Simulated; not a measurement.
# The cost of calculations on Hf2H4O6

Hf2H4O6 has 12 atoms, and is taken here as neutral and with spin multiplicity 1. A run at the CCSD(T)/def2-SVP level (168 basis functions) took 2.2 min, on 4 threads of an Arm Neoverse V2, building on an earlier run.

Neighbour distances include: Hf–Hf 3.02 Å, Hf–O 1.92 to 2.20 Å, O–O 1.50 Å, Hf–H 1.85 Å. Single points, run with an electronic-structure code. Settings: no search from other starts; core potential; started from an earlier run. Each one ran with 4 threads of an Arm Neoverse V2.

| Method | Basis | Energy (hartree) | Correlation energy (hartree) | HOMO–LUMO gap (eV) | Wall time | Notes |
| --- | --- | --- | --- | --- | --- | --- |
| BLYP-D4 | def2-TZVP (290 functions) | −550.10487 | – | 3.60 | 4.3 s |  |
| PBE-D4 | def2-TZVP (290 functions) | −549.76867 | – | 3.64 | 3.8 s |  |
| B97M-V | def2-TZVP (290 functions) | −550.06515 | – | 4.14 | 16 s |  |
| r²SCAN-D4 | def2-TZVP (290 functions) | −550.01685 | – | 4.22 | 7.5 s |  |
| B3LYP-D4 | def2-TZVP (290 functions) | −550.21589 | – | 5.38 | 9.0 s | also forces |
| PBE0-D4 | def2-TZVP (290 functions) | −549.66587 | – | 5.90 | 7.5 s |  |
| MP2 | def2-TZVP (290 functions) | −548.84165 | −2.02924 | – | 7.0 s | 6 frozen orbitals |
| RPA@PBE | def2-TZVP (290 functions) | −549.68161 | −3.02602 | – | 13 s | 6 frozen orbitals |
| CCSD(T) | def2-SVP (168 functions) | −547.87944 | −1.66741 | – | 2.2 min | 6 frozen orbitals |

No ratio to PBE-D4/def2-TZVP is drawn for the higher levels, because of different settings or a start from an earlier run.

The CCSD(T)/def2-SVP run was launched with `dft run in.yaml --threads 4 --pin off --events-out ev --progress --plain --max-ram 4787MiB`.

Times are wall-clock times, each measured once on a host shared with other jobs, which makes it rough. The times of the program are those of a development build of December 2026. The results hold for the settings shown, and need not be converged.
